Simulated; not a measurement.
# The cost of calculations on C6Nb

C6Nb has 7 atoms, and is taken here with a charge of +1 and with spin multiplicity 3, which need not be its ground state. A run at the PBE0-D4/def2-TZVP level (226 basis functions) took 18 s, on 4 threads of an Arm Neoverse V2. Every run below took under a minute.

Neighbour distances: Nb–C 1.98 to 2.94 Å, C–C 1.29 to 1.37 Å. Single points, computed with an electronic-structure code. Settings: def2-TZVP (226 functions); unrestricted; no search from other starts; core potential. Hardware for each run: 4 threads of an Arm Neoverse V2.

| Method | Energy (hartree) | Wall time | Notes |
| --- | --- | --- | --- |
| PBE-D4 | −284.84635 | 12 s | started from an earlier run |
| r²SCAN-D4 | −284.97579 | 34 s | started from an earlier run |
| PBE0-D4 | −284.77127 | 18 s |  |

No ratio to PBE-D4 is drawn for r²SCAN-D4 or PBE0-D4, because of different settings or a start from an earlier run.

The PBE0-D4 run was launched with `dft run in.yaml --threads 4 --pin off --events-out ev --progress --plain --max-ram 4787MiB`.

Times are wall-clock times, each measured once on a shared host, where other jobs can slow it. The times of the program are those of a development build of December 2026. The results hold for the settings shown, and need not be converged.
